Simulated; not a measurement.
What PBE and CCSD(T) cost for CH3BN

CH3BN has 6 atoms, and is taken here with a charge of +1 and with spin multiplicity 1. A run at the CCSD(T)/def2-TZVPP level (135 basis functions) took 3.0 s, on 2 threads of an Arm Neoverse V2.

Neighbour distances include: C–N 1.32 Å, B–N 1.36 Å, B–C 1.77 Å, N–H 1.02 Å. Single points, run with an electronic-structure code. Settings: def2-TZVPP (135 functions). Hardware for each run: 2 threads of an Arm Neoverse V2.

Method     Energy (hartree)  Correlation energy (hartree)  HOMO–LUMO gap (eV)  Wall time  Notes
PBE-D4     −118.98934        –                             –                   0.80 s
r²SCAN-D4  −119.07298        –                             –                   1.5 s
B3LYP-D4   −119.15528        –                             –                   0.95 s
PBE0-D4    −118.99864        –                             6.23                0.90 s
ωB97M-V    −119.10054        –                             –                   3.0 s
CCSD(T)    −118.88454        −0.46807                      –                   3.0 s      3 frozen orbitals

At the same numerical settings on the same kind of machine, ωB97M-V took about 2.0 times as long as r²SCAN-D4, and CCSD(T) about 2.0 times. No ratio to r²SCAN-D4 is drawn for B3LYP-D4 or PBE0-D4, because of a very short run.

The CCSD(T) run was launched with:
    dft run in.yaml --threads 2 --pin off --events-out ev --progress --plain --max-ram 4352MiB

Times are wall-clock times, each measured once on a shared host, where other jobs can slow it. The times of the program are those of a development build of December 2026. Unless noted, its times include a search for a lower state from other starts. The results hold for the settings shown, and need not be converged.
